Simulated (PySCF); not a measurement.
# How long does PBE0 take for C5H9NO?

C5H9NO (SMILES C=CC(C)C(N)=O) has 16 atoms, and is taken here as neutral and with spin multiplicity 1. A TDDFT calculation at the PBE0/def2-SVPD level (215 basis functions) finished in 33 s in PySCF, on 1 thread of an Arm Neoverse V1. Every run below took under a minute.

Neighbour distances include: C–O 1.21 Å, C–N 1.35 Å, C–C 1.32 to 1.53 Å, N–H 1.00 to 1.01 Å. TDDFT calculations with polarisability, run with PySCF 2.14.0 (with in-house routines). Settings: density fitting. Hardware for each run: 1 thread of an Arm Neoverse V1.
- OPBE (6-31G*, 116 functions; 1 singlet and 2 triplets): 19 s; lowest singlet excitation 4.78 eV, HOMO–LUMO gap 4.55 eV
- PBE0 (def2-SVPD, 215 functions; 6 singlets and 2 triplets): 33 s; lowest singlet excitation 5.40 eV, HOMO–LUMO gap 6.90 eV

No ratio is drawn from the two times, since the runs differ in settings.

Each time is the wall time of a single run on a shared host, where other jobs can slow it. Results belong to these settings; their convergence is not shown here.
